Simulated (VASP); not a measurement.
# The cost of calculations on W6Cl

The system is a crystal of composition W6Cl. A run at the r²SCAN level (7 atoms, 6×6×6 k mesh) finished in 9.5 min in VASP, with 1 MPI rank on an Intel Xeon (Emerald Rapids). Every run below took under ten minutes.

Cell: 7 atoms, space group R-3, edges of 5.525 Å, angles of 58.2°, 16.35 Å³ per atom. Single points with forces and stress, run with VASP 6.6.1. Settings: a 6×6×6 k mesh; no spin polarisation.
- PBE (plane waves to 520 eV with PAW (Cl, W_sv)): 2.1 min with 1 MPI rank on an Intel Xeon 6975P-C (Granite Rapids); no gap, pressure 0.6 GPa, largest force 0.045 eV/Å
- r²SCAN (plane waves to 550 eV with PAW (Cl, W_sv); also fields on a grid): 9.5 min with 1 MPI rank on an Intel Xeon (Emerald Rapids); no gap, pressure −2.5 GPa, largest force 0.183 eV/Å

No cost ratio is given, since the runs differ in hardware and settings. The time of r²SCAN includes a first step with PBE, which took 2.6 min.

Each step of the r²SCAN run was launched with `mpirun -np 1 vasp_std > vasp.out`.

Each time is the wall time of a single run on a shared host, where other jobs can slow it. The results hold for the settings shown, and need not be converged.
